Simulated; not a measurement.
# Timings for MgNHTe: PBE, B3LYP and more

MgNHTe has 4 atoms, and is taken here as neutral and with spin multiplicity 1. A run at the B3LYP-D4/def2-TZVPP level (127 basis functions) needed 1.6 s, on 2 threads of an Arm Neoverse V2. Every run below took under ten seconds.

Neighbour distances: N–Te 1.91 Å, Mg–N 1.93 Å, Te–H 1.69 Å. Single points, run with an electronic-structure code. Settings: def2-TZVPP (127 functions); core potential. Each one ran with 2 threads of an Arm Neoverse V2.

| Method | Energy (hartree) | HOMO–LUMO gap (eV) | Wall time |
| --- | --- | --- | --- |
| PBE-D4 | −523.21406 | – | 2.6 s |
| r²SCAN-D4 | −523.44038 | – | 7.0 s |
| B3LYP-D4 | −523.50901 | – | 1.6 s |
| PBE0-D4 | −523.22858 | 1.70 | 1.6 s |
| ωB97M-V | −523.31540 | – | 6.5 s |

At the same numerical settings on the same kind of machine, r²SCAN-D4 took about 2.7 times as long as PBE-D4, and ωB97M-V about 2.5 times.

The B3LYP-D4 run was launched with `dft run in.yaml --threads 2 --pin off --events-out ev --progress --plain --max-ram 4352MiB`.

Each time is the wall time of a single run on a shared host, where other jobs can slow it. The times of the program are those of a development build of December 2026. Unless noted, its times include a search for a lower state from other starts. The results hold for the settings shown, and need not be converged.
